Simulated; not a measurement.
# What HF and r²SCAN cost for C4H13PSi

C4H13PSi (SMILES CCP(C)C[SiH3]) has 19 atoms, and is taken here as neutral and with spin multiplicity 1. A run at the r²SCAN-D4/def2-SVP level (157 basis functions) finished in 1.9 s, on 4 threads of an Arm Neoverse V2. Every run below took under ten seconds.

Neighbour distances include: C–P 1.85 to 1.87 Å, Si–C 1.90 Å, C–C 1.52 Å, Si–H 1.46 to 1.47 Å. Single points, computed with an electronic-structure code. Each run used 4 threads of an Arm Neoverse V2.

| Method | Basis | Energy (hartree) | Wall time | Notes |
| --- | --- | --- | --- | --- |
| r²SCAN-D4 | def2-SVP (157 functions) | −790.62604 | 1.9 s | no search from other starts |
| HF | STO-3G (51 functions) | −779.75632 | 0.16 s |  |

No ratio is drawn from the two times, since the runs differ in settings.

The r²SCAN-D4/def2-SVP run was launched with `dft run input.yaml --threads 4 --pin off --max-ram 7830MiB --events-out events.jsonl --progress --plain --runs-dir runs`.

Times are wall-clock times, each measured once on a host shared with other jobs, which makes it rough. The times of the program are those of a development build of December 2026. Unless noted, its times include a search for a lower state from other starts. The results hold for the settings shown, and need not be converged.
